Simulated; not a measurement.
# Timings for C2HSi: PBE, CCSD(T) and more

C2HSi has 4 atoms, and is taken here with a charge of +1 and with spin multiplicity 1. A run at the CCSD(T)/def2-QZVPP level (214 basis functions) finished in 23 s, on 1 thread of an Arm Neoverse V1. Every run below took under a minute.

Neighbour distances: Si–C 1.80 Å, C–C 1.22 Å, C–H 1.07 Å. Single points, computed with an electronic-structure code.

| Method | Basis | Energy (hartree) | Correlation energy (hartree) | Wall time | Hardware | Notes |
| --- | --- | --- | --- | --- | --- | --- |
| PBE | cc-pVTZ (108 functions) | −365.68022 | – | 1.9 s | 1 thread, AMD EPYC 7R13 (Zen 3) | unrestricted |
| r²SCAN | cc-pVTZ (108 functions) | −365.84652 | – | 4.4 s | 1 thread, AMD EPYC 7R13 (Zen 3) | unrestricted; also forces |
| HF | cc-pVTZ (108 functions) | −364.91128 | – | 7.0 s | 1 thread, AMD EPYC 7R13 (Zen 3) | unrestricted |
| B3LYP | cc-pVTZ (108 functions) | −365.95231 | – | 2.7 s | 1 thread, AMD EPYC 7R13 (Zen 3) | unrestricted |
| r²SCAN0 | cc-pVTZ (108 functions) | −365.82817 | – | 7.0 s | 1 thread, AMD EPYC 7R13 (Zen 3) | unrestricted |
| ωB97M-V | cc-pVTZ (108 functions) | −365.88960 | – | 8.5 s | 1 thread, AMD EPYC 7R13 (Zen 3) | unrestricted; also forces |
| B2PLYP | cc-pVTZ (108 functions) | −365.75049 | – | 6.5 s | 1 thread, AMD EPYC 7R13 (Zen 3) | 7 frozen orbitals; unrestricted |
| MP2 | cc-pVDZ (51 functions) | −365.74568 | −0.29420 | 3.7 s | 1 thread, Arm Neoverse V1 | 7 frozen orbitals; unrestricted; scalar-relativistic; also forces |
| RPA@PBE | cc-pVTZ (108 functions) | −365.49507 | −0.61405 | 3.1 s | 1 thread, AMD EPYC 7R13 (Zen 3) | 7 frozen orbitals; unrestricted |
| MRCISD+Q(8,8) | cc-pVDZ (51 functions) | −365.22285 | – | 18 s | 1 thread, Arm Neoverse V1 | frozen core |
| CCSD(T) | cc-pVTZ (108 functions) | −365.31501 | −0.40407 | 22 s | 1 thread, AMD EPYC 7R13 (Zen 3) | 7 frozen orbitals; also forces |
| CCSD(T) | def2-QZVPP (214 functions) | −365.34301 | −0.42293 | 23 s | 1 thread, Arm Neoverse V1 | 7 frozen orbitals |
| CCSDT(Q) | cc-pVDZ (51 functions) | −365.22562 | −0.34582 | 14 s | 1 thread, Arm Neoverse V1 | 7 frozen orbitals |

On like hardware and at like settings, CCSDT(Q)/cc-pVDZ took about 0.80 times as long as MRCISD+Q(8,8)/cc-pVDZ. A ratio under one can come from fewer iterations or a quieter host. No ratio to MRCISD+Q(8,8)/cc-pVDZ is drawn for CCSD(T)/cc-pVTZ or CCSD(T)/def2-QZVPP, since the runs differ in hardware or settings. A busy host probably lengthened the run of B2PLYP/cc-pVTZ.

The CCSD(T)/def2-QZVPP run was launched with `dft run in.yaml --threads 1 --pin off --events-out ev --progress --plain --max-ram 2393MiB`.

Times are wall-clock times, each measured once on a shared host, where other jobs can slow it. The program was a development build of December 2026, and later builds may differ in speed. Unless noted, its times include a search for a lower state from other starts. Results belong to these settings; their convergence is not shown here.
